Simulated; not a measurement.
Timings for BaSi17N24: PBEsol and HSE06

The system is a supercell of composition BaSi17N24 with a charge of +1 per cell. A run at the HSE06 level (42 atoms, 1×1×1 shifted k mesh) took 98 s, on 7 threads of an Arm Neoverse V2. Every run below took under five minutes.

Starting cell: 42 atoms, edges of 7.625, 7.625 and 8.731 Å, angles of 90°, 90° and 120°, 10.47 Å³ per atom. Relaxation of the atoms, run with an electronic-structure code. Further output: populations. Settings: plane waves to 420 eV with PAW; a 1×1×1 shifted k mesh; spin-polarised; symmetry off. PBEsol took 2.2 min on 7 threads of an Arm Neoverse V2. Result: gap 0.74 eV, net moment 1.00 μB.

Cell: 42 atoms, edges of 7.625, 7.625 and 8.731 Å, angles of 90°, 90° and 120°, 10.47 Å³ per atom. Its atoms' positions may differ from those above. Single point with forces, populations and analysis of states, run with an electronic-structure code. Settings: plane waves to 420 eV with PAW; a 1×1×1 shifted k mesh; spin-polarised; symmetry off. HSE06 took 98 s on 7 threads of an Arm Neoverse V2. Result: gap 2.26 eV, largest force 0.735 eV/Å, net moment 1.00 μB.

The forces show that the atoms are well away from equilibrium.

The HSE06 run was launched with:
    dft run in.yaml --threads 7 --pin off --max-ram 13300MiB --runs-dir r --events-out ev --progress --plain

Each time is the wall time of a single run on a shared host, where other jobs can slow it. The times of the program are those of a development build of December 2026. With spin, its times can include a search for a lower state. Gaps lie between the cell's highest filled and lowest empty level on the k mesh. The 1×1×1 mesh is coarse, and a denser one would cost more. Results belong to these settings; their convergence is not shown here.
